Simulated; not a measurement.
# The cost of calculations on C2H3AlBNa

C2H3AlBNa (SMILES [Na][BH]C#[C][AlH2]) has 8 atoms, and is taken here as neutral and with spin multiplicity 1. A run at the r²SCAN-D4/def2-SVP level (90 basis functions) took 3.6 s, on 1 thread of an Arm Neoverse V1.

Neighbour distances include: Al–C 1.91 Å, Na–B 2.33 Å, C–C 1.25 Å, B–C 1.47 Å. Single points, run with an electronic-structure code. Each one ran with 1 thread of an Arm Neoverse V1.

| Method | Basis | Energy (hartree) | Wall time | Notes |
| --- | --- | --- | --- | --- |
| r²SCAN-D4 | def2-SVP (90 functions) | −507.12941 | 3.6 s | no search from other starts |
| HF | STO-3G (36 functions) | −499.63212 | 0.22 s |  |

No cost ratio is given, since the runs differ in settings.

The r²SCAN-D4/def2-SVP run was launched with `dft run input.yaml --threads 1 --pin off --max-ram 2610MiB --events-out events.jsonl --progress --plain --runs-dir runs`.

Times are wall-clock times, each measured once on a host shared with other jobs, which makes it rough. The program was a development build of December 2026, and later builds may differ in speed. Unless noted, its times include a search for a lower state from other starts. Results belong to these settings; their convergence is not shown here.
